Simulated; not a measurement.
# Timings for C3H7FMgO: HF and r²SCAN

C3H7FMgO has 13 atoms, and is taken here as neutral and with spin multiplicity 1. A run at the r²SCAN-D4/def2-SVP level (123 basis functions) finished in 3.6 s, on 2 threads of an AMD EPYC 7R43 (Zen 3).

Neighbour distances include: Mg–F 2.25 Å, Mg–O 1.96 Å, Mg–C 2.12 Å, C–F 1.48 Å. Single points, run with an electronic-structure code. Each run used 2 threads of an AMD EPYC 7R43 (Zen 3).
- r²SCAN-D4 (def2-SVP, 123 functions; no search from other starts): 3.6 s; energy −493.15317 hartree, HOMO–LUMO gap 1.80 eV
- HF (STO-3G, 41 functions): 0.43 s; energy −485.22349 hartree

No cost ratio is given, since the runs differ in settings.

The r²SCAN-D4/def2-SVP run was launched with `dft run input.yaml --threads 2 --pin off --max-ram 5220MiB --events-out events.jsonl --progress --plain --runs-dir runs`.

Times are wall-clock times, each measured once on a shared host, where other jobs can slow it. The program was a development build of December 2026, and later builds may differ in speed. Unless noted, its times include a search for a lower state from other starts. The results hold for the settings shown, and need not be converged.
